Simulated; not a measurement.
# Ga8Sb8H22 at 4 levels of theory: results, times and hardware

Ga8Sb8H22 has 38 atoms, and is taken here as neutral and with spin multiplicity 1. A run at the PBE0-DH/def2-SVP level (574 basis functions) needed 30 s, on one NVIDIA H100 GPU and 4 threads of an AMD EPYC 7R13 (Zen 3).

Neighbour distances: Ga–Sb 2.65 to 2.72 Å, Sb–H 1.70 Å, Ga–H 1.56 to 1.57 Å. Single points, run with an electronic-structure code. Settings: no search from other starts; density fitting; core potential. Each run used one NVIDIA H100 GPU and 4 threads of an AMD EPYC 7R13 (Zen 3).

| Method | Basis | Energy (hartree) | HOMO–LUMO gap (eV) | Dipole (D) | Wall time | Notes |
| --- | --- | --- | --- | --- | --- | --- |
| PBE-D4 | def2-TZVP (916 functions) | −17332.10935 | 3.32 | – | 8.0 s | started from an earlier run |
| r²SCAN-D4 | def2-TZVP (916 functions) | −17335.13336 | 3.68 | 0.12 | 12 s | started from an earlier run; also forces |
| PBE0-D4 | def2-TZVP (916 functions) | −17332.54978 | 4.84 | – | 11 s | started from an earlier run |
| PBE0-DH | def2-SVP (574 functions) | −17449.14082 | – | – | 30 s | 104 frozen orbitals; scalar-relativistic; also forces |

No ratio to PBE-D4/def2-TZVP is drawn for r²SCAN-D4/def2-TZVP, PBE0-D4/def2-TZVP or PBE0-DH/def2-SVP, because of different settings or a start from an earlier run.

The PBE0-DH/def2-SVP run was launched with `dft run in.yaml --threads 4 --pin off --events-out ev --progress --plain --max-ram 66560MiB --backend cuda --devices 0, --max-vram 37GiB`.

Each time is the wall time of a single run on a host shared with other jobs, which makes it rough. Other jobs may have used the GPU too. The times of the program are those of a development build of December 2026. Results belong to these settings; their convergence is not shown here.
